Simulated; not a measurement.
# MgF: results and run times by method

MgF has 2 atoms, and is taken here with a charge of +1 and with spin multiplicity 3, which need not be its ground state. A run at the CCSD(T)/def2-QZVPP level (120 basis functions) took 4.0 s, on 4 threads of an Arm Neoverse V2.

Neighbour distances: Mg–F 1.70 Å. Single points, computed with an electronic-structure code.

| Method | Basis | Energy (hartree) | Correlation energy (hartree) | Wall time | Hardware | Notes |
| --- | --- | --- | --- | --- | --- | --- |
| LDA | 6-31G (22 functions) | −297.83099 | – | 8.4 s | 1 thread, Intel Xeon at 2.5 GHz | unrestricted |
| PBE | 6-31G (22 functions) | −299.21766 | – | 10 s | 1 thread, Intel Xeon at 2.5 GHz | unrestricted |
| r²SCAN | 6-31G (22 functions) | −299.37710 | – | 9.6 s | 1 thread, Intel Xeon at 2.5 GHz | unrestricted |
| HF | 6-31G (22 functions) | −298.65990 | – | 4.7 s | 1 thread, Intel Xeon at 2.5 GHz | unrestricted |
| B3LYP | 6-31G (22 functions) | −299.46344 | – | 11 s | 1 thread, Intel Xeon at 2.5 GHz | unrestricted |
| PBE0 | 6-31G (22 functions) | −299.24781 | – | 8.6 s | 1 thread, Intel Xeon at 2.5 GHz | unrestricted |
| ωB97M-V | 6-31G (22 functions) | −299.40937 | – | 20 s | 1 thread, Intel Xeon at 2.5 GHz | unrestricted |
| B2PLYP | 6-31G (22 functions) | −299.24799 | – | 11 s | 1 thread, Intel Xeon at 2.5 GHz | 6 frozen orbitals; unrestricted |
| MP2 | STO-3G (14 functions) | −294.94921 | −0.00416 | 2.4 s | 1 thread, Intel Xeon at 2.5 GHz | 6 frozen orbitals; restricted open-shell; also forces |
| RPA@PBE | 6-31G (22 functions) | −298.81089 | −0.15819 | 18 s | 1 thread, Intel Xeon at 2.5 GHz | 6 frozen orbitals; unrestricted |
| SC-NEVPT2(4,5) | 6-31G (22 functions) | −298.74357 | – | 21 s | 1 thread, Intel Xeon at 2.5 GHz | frozen core; restricted open-shell; also forces |
| CCSD(T) | 6-31G (22 functions) | −298.74671 | −0.08680 | 4.2 s | 1 thread, Intel Xeon at 2.5 GHz | 6 frozen orbitals; unrestricted |
| CCSD(T) | def2-QZVPP (120 functions) | −298.98322 | −0.23656 | 4.0 s | 4 threads, Arm Neoverse V2 | 6 frozen orbitals; unrestricted |
| CCSDT(Q) | 6-31G (22 functions) | −298.74685 | −0.08694 | 23 s | 1 thread, Intel Xeon at 2.5 GHz | 6 frozen orbitals; unrestricted |
| CCSDTQ | 6-31G (22 functions) | −298.74685 | −0.08694 | 2.2 min | 1 thread, Intel Xeon at 2.5 GHz | 6 frozen orbitals; unrestricted |
| full CI | 6-31G (22 functions) | −298.74680 | – | 43 s | 1 thread, Intel Xeon at 2.5 GHz | 6 frozen orbitals; restricted open-shell |

No ratio to PBE/6-31G is drawn for the higher levels, because of different hardware or settings or searches for a lower state. CCSDTQ/6-31G lies 0.14 millihartree below CCSD(T)/6-31G. A busy host probably lengthened several of these runs.

The CCSD(T)/def2-QZVPP run was launched with `dft run in.yaml --threads 4 --pin off --events-out ev --progress --plain --max-ram 9574MiB`.

Times are wall-clock times, each measured once on a shared host, where other jobs can slow it. The times of the program are those of a development build of December 2026. Unless noted, its times include a search for a lower state from other starts. The results hold for the settings shown, and need not be converged.
